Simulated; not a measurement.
# What PBE and r²SCAN cost for EuPd2Si2

The system is a crystal of composition EuPd2Si2. A relaxation of cell and atoms at the r²SCAN level (5 atoms, 9×9×9 k mesh) took 4.0 min, on 2 threads of an Arm Neoverse V2.

Starting cell: 5 atoms, space group I4/mmm, edges of 5.809 Å, angles of 137.2°, 137.2° and 62.1°, 17.87 Å³ per atom. Relaxations of cell and atoms, run with an electronic-structure code. Settings: spin-polarised.
- PBE (plane waves to 420 eV with PAW; 14×14×14 mesh; also populations): 2.9 min on 4 threads of an Intel Xeon Platinum 8259CL (Cascade Lake); relaxed volume 18.00 Å³/atom, no gap, net moment 6.85 μB
- PBEsol (plane waves to 420 eV with PAW; 9×9×9 mesh; also fields on a grid): 2.4 min on 2 threads of an Arm Neoverse V1; relaxed volume 17.26 Å³/atom, no gap, net moment 6.79 μB
- r²SCAN (plane waves to 500 eV with PAW; 9×9×9 mesh): 4.0 min on 2 threads of an Arm Neoverse V2; relaxed volume 17.79 Å³/atom, no gap, net moment 6.92 μB

No ratio to PBE is drawn for r²SCAN, since the runs differ in hardware and settings.

The r²SCAN run was launched with `dft run input.yaml --threads 2 --pin off --max-ram 5632MiB --backend cpu --events-out ev --progress --plain --runs-dir out`.

Each time is the wall time of a single run on a shared host, where other jobs can slow it. The program was a development build of December 2026, and later builds may differ in speed. With spin, its times can include a search for a lower state. Some runs may not have reached the lowest state. The results hold for the settings shown, and need not be converged.
